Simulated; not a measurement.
# SnN3H2F: results and run times by method

SnN3H2F (SMILES N=[N][Sn](=[NH])[F]) has 7 atoms, and is taken here as neutral and with spin multiplicity 1. A run at the r²SCAN-D4/def2-SVP level (92 basis functions) took 3.3 s, on 1 thread of an Intel Xeon Platinum 8259CL (Cascade Lake). Every run below took under ten seconds.

Neighbour distances: Sn–F 2.10 Å, Sn–N 1.95 to 2.27 Å, N–N 1.18 Å, N–H 1.02 to 1.03 Å. Single points, run with an electronic-structure code. Each one ran with 1 thread of an Intel Xeon Platinum 8259CL (Cascade Lake).

| Method | Basis | Energy (hartree) | HOMO–LUMO gap (eV) | Wall time | Notes |
| --- | --- | --- | --- | --- | --- |
| r²SCAN-D4 | def2-SVP (92 functions) | −479.22113 | 1.46 | 3.3 s | no search from other starts; core potential |
| HF | STO-3G (49 functions) | −6223.50054 | – | 1.6 s |  |

No cost ratio is given, since the runs differ in settings.

The r²SCAN-D4/def2-SVP run was launched with `dft run input.yaml --threads 1 --pin off --max-ram 2610MiB --events-out events.jsonl --progress --plain --runs-dir runs`.

Times are wall-clock times, each measured once on a shared host, where other jobs can slow it. The times of the program are those of a development build of December 2026. Unless noted, its times include a search for a lower state from other starts. Results belong to these settings; their convergence is not shown here.
